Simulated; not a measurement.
# The cost of calculations on CuO2

The system is a crystal of composition CuO2. A relaxation of cell and atoms at the r²SCAN level (6 atoms, 4×4×4 k mesh) finished in 84 s, on 1 thread of an Arm Neoverse V1. Every run below took under five minutes.

Starting cell: 6 atoms, space group Fd-3m, edges of 4.829 Å, angles of 60°, 13.27 Å³ per atom. Relaxations of cell and atoms, run with an electronic-structure code. Settings: a 4×4×4 k mesh; no spin polarisation.
- PBE (plane waves to 420 eV with PAW): 31 s on 1 thread of an Arm Neoverse V2; relaxed volume 23.05 Å³/atom, no gap
- r²SCAN (plane waves to 500 eV with PAW): 84 s on 1 thread of an Arm Neoverse V1; relaxed volume 22.01 Å³/atom, no gap

No ratio is drawn from the two times, since the runs differ in hardware and settings.

The r²SCAN run was launched with `dft run input.yaml --threads 1 --pin off --max-ram 3072MiB --backend cpu --events-out ev --progress --plain --runs-dir out`.

Times are wall-clock times, each measured once on a shared host, where other jobs can slow it. The program was a development build of December 2026, and later builds may differ in speed. The results hold for the settings shown, and need not be converged.
